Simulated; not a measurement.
# Timings for C4H5FN2Se: r²SCAN, CCSD(T) and more

C4H5FN2Se (SMILES C[Se]c1ncc(F)[nH]1) has 13 atoms, and is taken here as neutral and with spin multiplicity 1. A run at the CCSD(T)/def2-SVP level (155 basis functions) took 88 s, on 2 threads of an Intel Xeon at 2.7 GHz. Every run below took under five minutes.

Neighbour distances include: C–Se 1.91 to 1.96 Å, C–F 1.32 Å, C–N 1.31 to 1.38 Å, C–C 1.37 Å. Single points, computed with an electronic-structure code. Each run used 2 threads of an Intel Xeon at 2.7 GHz.

| Method | Basis | Energy (hartree) | Correlation energy (hartree) | Wall time | Notes |
| --- | --- | --- | --- | --- | --- |
| MP2 | def2-TZVPP (335 functions) | −2764.23727 | −1.56422 | 21 s | 16 frozen orbitals |
| CCSD(T) | def2-SVP (155 functions) | −2763.30265 | −1.35067 | 88 s | 16 frozen orbitals |

No cost ratio is given, since the runs differ in settings.

Another geometry was used too. Neighbour distances include: C–Se 1.87 to 1.94 Å, C–F 1.33 Å, C–N 1.30 to 1.37 Å, C–C 1.36 Å. Single point, run with an electronic-structure code. Settings: def2-SVP (155 functions); no search from other starts. r²SCAN-D4 took 4.8 s on 2 threads of an Intel Xeon at 2.7 GHz. Result: energy −2765.55441 hartree.

The CCSD(T)/def2-SVP run was launched with `dft run input.yaml --threads 2 --pin off --max-ram 5220MiB --events-out events.jsonl --progress --plain --runs-dir runs`.

Each time is the wall time of a single run on a shared host, where other jobs can slow it. The times of the program are those of a development build of December 2026. Unless noted, its times include a search for a lower state from other starts. The results hold for the settings shown, and need not be converged.
